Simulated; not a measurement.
# The cost of calculations on PtSi2N4

The system is a crystal of composition PtSi2N4. A run at the HSE06 level (7 atoms, 6×6×2 k mesh) finished in 11 min, on 1 thread of an Arm Neoverse V1.

Cell: 7 atoms, space group P-3m1, edges of 3.022, 3.022 and 10.183 Å, angles of 90°, 90° and 120°, 11.51 Å³ per atom. Single points with forces and stress, computed with an electronic-structure code. Settings: plane waves to 420 eV with PAW; no spin polarisation. Hardware for each run: 1 thread of an Arm Neoverse V1.
- PBE (6×6×2 mesh): 2.9 s; gap 2.60 eV, pressure 0.0 GPa, largest force 0.003 eV/Å
- PBEsol (12×12×4 mesh; also bands on a path, DOS, Bader charges, populations and fields on a grid): 1.9 min; gap 2.32 eV, pressure −5.2 GPa, largest force 0.309 eV/Å
- HSE06 (6×6×2 mesh; also bands on a path, DOS, populations and fields on a grid): 11 min; gap 3.85 eV, pressure −8.0 GPa, largest force 0.295 eV/Å

No ratio to PBE is drawn for HSE06, since the runs differ in settings. From PBE to HSE06 the gap goes from 2.60 to 3.85 eV.

The HSE06 run was launched with `dft run input.yaml --threads 1 --pin off --max-ram 2560MiB --backend cpu --events-out ev --progress --plain --runs-dir out`.

Each time is the wall time of a single run on a host shared with other jobs, which makes it rough. The program was a development build of December 2026, and later builds may differ in speed. Gaps are read on the k mesh, which can miss the band edges. Results belong to these settings; their convergence is not shown here.
